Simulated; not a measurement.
WH4 at 11 levels of theory: results, times and hardware

WH4 has 5 atoms, and is taken here with a charge of +1 and with spin multiplicity 8, which need not be its ground state. A run at the CCSDT(Q)/def2-SVP level (52 basis functions) finished in 22 s, on 1 thread of an Arm Neoverse V2.

Neighbour distances: W–H 1.81 Å. Single points, run with an electronic-structure code. Settings: def2-SVP (52 functions); unrestricted; core potential. Each run used 1 thread of an Arm Neoverse V2.

Method    Energy (hartree)  Correlation energy (hartree)  Wall time  Notes
PBE       −68.80462         –                             3.7 s
revPBE    −68.85521         –                             4.1 s
r²SCAN    −68.82113         –                             11 s       also forces
HF        −68.12324         –                             0.66 s
B3LYP     −68.80202         –                             2.0 s
PBE0      −68.76740         –                             3.0 s      also forces
r²SCAN0   −68.77166         –                             4.6 s
B2PLYP    −68.55729         –                             2.6 s      4 frozen orbitals
RPA@PBE   −68.34634         −0.24565                      4.3 s      4 frozen orbitals
CCSD(T)   −68.24672         −0.12347                      6.0 s      4 frozen orbitals; also forces
CCSDT(Q)  −68.24749         −0.12425                      22 s       4 frozen orbitals

No ratio to PBE is drawn for the higher levels, because of different settings or searches for a lower state. CCSDT(Q) lies 0.77 millihartree below CCSD(T).

The CCSDT(Q) run was launched with:
    dft run in.yaml --threads 1 --pin off --events-out ev --progress --plain --max-ram 2393MiB

Times are wall-clock times, each measured once on a shared host, where other jobs can slow it. The times of the program are those of a development build of December 2026. Unless noted, its times include a search for a lower state from other starts. Results belong to these settings; their convergence is not shown here.
